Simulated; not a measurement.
Timings for BSiNH3: HF and r²SCAN

BSiNH3 (SMILES [BH3-][N+]#[Si]) has 6 atoms, and is taken here as neutral and with spin multiplicity 2. A run at the r²SCAN-D4/def2-SVP level (61 basis functions) needed 2.9 s, on 1 thread of an Arm Neoverse V1.

Neighbour distances: Si–N 1.61 Å, B–N 1.44 Å, B–H 1.20 to 1.21 Å. Single points, run with an electronic-structure code. Settings: unrestricted. Each one ran with 1 thread of an Arm Neoverse V1.

Method     Basis                    Energy (hartree)  Wall time  Notes
r²SCAN-D4  def2-SVP (61 functions)  −370.57477        2.9 s      no search from other starts
HF         STO-3G (22 functions)    −365.36717        0.26 s

No ratio is drawn from the two times, since the runs differ in settings. ⟨S²⟩ of the unrestricted determinant reaches 1.23, against 0.75 for a pure spin state.

The r²SCAN-D4/def2-SVP run was launched with:
    dft run input.yaml --threads 1 --pin off --max-ram 2610MiB --events-out events.jsonl --progress --plain --runs-dir runs

Each time is the wall time of a single run on a host shared with other jobs, which makes it rough. The program was a development build of December 2026, and later builds may differ in speed. Unless noted, its times include a search for a lower state from other starts. The results hold for the settings shown, and need not be converged.
